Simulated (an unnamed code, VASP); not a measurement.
# What HSE06 cost for Cd48Se49

The system is a supercell of composition Cd48Se49 with a charge of −2 per cell. A run at the HSE06 level (97 atoms, 1×1×1 shifted k mesh) needed 3.2 min in the unnamed code, on one NVIDIA GB200 GPU and 8 threads of an Arm Neoverse V2.

Cell: 97 atoms, edges of 12.907, 14.903 and 14.042 Å, angles of 90°, 27.84 Å³ per atom. Single point with forces, populations and analysis of states, run with the unnamed code. Settings: plane waves to 420 eV with PAW; a 1×1×1 shifted k mesh; no spin polarisation; symmetry off. HSE06 took 3.2 min on one NVIDIA GB200 GPU and 8 threads of an Arm Neoverse V2. Result: gap 1.56 eV, largest force 0.128 eV/Å.

The cell is the same as above. Single point with forces and stress, computed with VASP 6.6.1. Settings: plane waves to 520 eV with PAW (Cd, Se); a 1×1×1 shifted k mesh; no spin polarisation; symmetry off. PBEsol result: largest force 0.031 eV/Å.

The HSE06 run was launched with `dft run in.yaml --threads 8 --pin off --max-ram 118750MiB --runs-dir r --events-out ev --progress --plain --backend cuda --devices 0, --max-vram 170GiB`.

Each time is the wall time of a single run on a host shared with other jobs, which makes it rough. Other jobs may have used the GPU too. The unnamed code was a development build of December 2026, and later builds may differ in speed. Gaps lie between the cell's highest filled and lowest empty level on the k mesh. Results belong to these settings; their convergence is not shown here.
